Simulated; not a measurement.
# Timings for Mg8Si4CO17: PBE, r²SCAN and more

The system is a slab of composition Mg8Si4CO17. A run at the r²SCAN level (30 atoms, 4×3×1 k mesh) finished in 36 s, on 8 threads of an Arm Neoverse V1. Every run below took under a minute.

Cell: 30 atoms, edges of 4.756, 5.980 and 26.648 Å, angles of 90°. Single points with forces, computed with an electronic-structure code. Settings: a 4×3×1 k mesh; no spin polarisation. Each run used 8 threads of an Arm Neoverse V1.
- LDA (plane waves to 420 eV with PAW): 16 s; gap 2.00 eV, largest force 3.758 eV/Å
- PBE (plane waves to 420 eV with PAW): 16 s; gap 1.89 eV, largest force 3.365 eV/Å
- r²SCAN (plane waves to 500 eV with PAW): 36 s; gap 2.49 eV, largest force 3.704 eV/Å

No ratio to PBE is drawn for r²SCAN, since the runs differ in settings. The forces show that the atoms are well away from equilibrium.

The r²SCAN run was launched with `dft run input.yaml --threads 8 --pin off --max-ram 12288MiB --backend cpu --events-out ev --progress --plain --runs-dir out`.

Times are wall-clock times, each measured once on a host shared with other jobs, which makes it rough. The program was a development build of December 2026, and later builds may differ in speed. Gaps lie between the cell's highest filled and lowest empty level on the k mesh. The results hold for the settings shown, and need not be converged.
